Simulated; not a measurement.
# The cost of calculations on ZrSiH3OCl3

ZrSiH3OCl3 has 9 atoms, and is taken here as neutral and with spin multiplicity 3, which need not be its ground state. A run at the PBE0-D4/def2-TZVP level (237 basis functions) finished in 43 s, on 4 threads of an Arm Neoverse V2. Every run below took under a minute.

Neighbour distances: Zr–Cl 2.35 Å, Zr–O 1.90 Å, Si–O 1.68 Å, Si–H 1.49 Å. Single points, computed with an electronic-structure code. Settings: def2-TZVP (237 functions); unrestricted; no search from other starts; core potential. Each run used 4 threads of an Arm Neoverse V2.
- PBE-D4 (started from an earlier run): 18 s; energy −1793.65343 hartree
- r²SCAN-D4 (started from an earlier run): 46 s; energy −1794.29918 hartree
- PBE0-D4: 43 s; energy −1793.75028 hartree

No ratio to PBE-D4 is drawn for r²SCAN-D4 or PBE0-D4, because of different settings or a start from an earlier run.

The PBE0-D4 run was launched with `dft run in.yaml --threads 4 --pin off --events-out ev --progress --plain --max-ram 4787MiB`.

Times are wall-clock times, each measured once on a shared host, where other jobs can slow it. The times of the program are those of a development build of December 2026. The results hold for the settings shown, and need not be converged.
